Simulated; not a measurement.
C2H3B2Br: results and run times by method

C2H3B2Br (SMILES BrBB1C=C1) has 8 atoms, and is taken here as neutral and with spin multiplicity 1. A run at the CCSD(T)/def2-TZVPP level (214 basis functions) finished in 49 s, on 4 threads of an Intel Xeon at 2.8 GHz. Every run below took under a minute.

Neighbour distances include: B–Br 1.91 Å, C–C 1.33 Å, B–C 1.48 Å, B–B 1.64 Å. Single points, run with an electronic-structure code. Hardware for each run: 4 threads of an Intel Xeon at 2.8 GHz.

Method      Basis                       Energy (hartree)  Correlation energy (hartree)  HOMO–LUMO gap (eV)  Dipole (D)  Wall time  Notes
LDA         def2-TZVPP (214 functions)  −2697.02410       –                             3.72                –           0.90 s
BLYP-D4     def2-TZVPP (214 functions)  −2701.85613       –                             3.89                –           1.4 s
B97M-V      def2-TZVPP (214 functions)  −2701.44649       –                             4.48                –           5.5 s
r²SCAN-D4   def2-TZVPP (214 functions)  −2701.78059       –                             4.40                2.39        2.9 s      also forces
HSE06-D4    def2-TZVPP (214 functions)  −2701.41208       –                             5.23                –           2.3 s
PBE0-D4     def2-TZVPP (214 functions)  −2701.41621       –                             6.01                –           2.0 s
r²SCANh-D4  def2-TZVPP (214 functions)  −2701.77589       –                             5.18                –           3.1 s
PBE-QIDH    def2-TZVPP (214 functions)  −2701.07637       –                             –                   –           3.5 s      13 frozen orbitals
MP2         def2-QZVPP (407 functions)  −2700.44644       −1.10975                      –                   –           12 s       13 frozen orbitals
RPA@PBE     def2-TZVPP (214 functions)  −2700.45955       −1.22740                      –                   –           3.6 s      13 frozen orbitals
CCSD(T)     def2-TZVPP (214 functions)  −2700.10926       −0.82699                      –                   –           49 s       13 frozen orbitals

At the same numerical settings on the same kind of machine, PBE-QIDH/def2-TZVPP took about 2.4 times as long as BLYP-D4/def2-TZVPP, RPA@PBE/def2-TZVPP about 2.5 times and CCSD(T)/def2-TZVPP about 34 times. No ratio to BLYP-D4/def2-TZVPP is drawn for r²SCAN-D4/def2-TZVPP or MP2/def2-QZVPP, since the runs differ in settings.

The CCSD(T)/def2-TZVPP run was launched with:
    dft run in.yaml --threads 4 --pin off --events-out ev --progress --plain --max-ram 10444MiB

Times are wall-clock times, each measured once on a shared host, where other jobs can slow it. The program was a development build of December 2026, and later builds may differ in speed. Unless noted, its times include a search for a lower state from other starts. Results belong to these settings; their convergence is not shown here.
